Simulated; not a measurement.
# The cost of calculations on CH5CuN

CH5CuN has 8 atoms, and is taken here with a charge of −1 and with spin multiplicity 1. A run at the r²SCAN-D4/def2-SVPD level (114 basis functions) took 2.4 s, on 2 threads of an Arm Neoverse V1. Every run below took under ten seconds.

Neighbour distances: Cu–N 1.80 Å, C–N 1.24 Å, Cu–H 1.49 Å, C–H 1.11 to 1.12 Å. No bond of normal length joins CH3CuN, H and H, which come within 0.85 Å. Single points, computed with an electronic-structure code. Each run used 2 threads of an Arm Neoverse V1.
- r²SCAN-D4 (def2-SVPD, 114 functions; no search from other starts): 2.4 s; energy −1735.99362 hartree
- HF (STO-3G, 33 functions): 0.67 s; energy −1714.12606 hartree

No ratio is drawn from the two times, since the runs differ in settings.

The r²SCAN-D4/def2-SVPD run was launched with `dft run input.yaml --threads 2 --pin off --max-ram 4350MiB --events-out events.jsonl --progress --plain --runs-dir runs`.

Times are wall-clock times, each measured once on a host shared with other jobs, which makes it rough. The program was a development build of December 2026, and later builds may differ in speed. Unless noted, its times include a search for a lower state from other starts. Results belong to these settings; their convergence is not shown here.
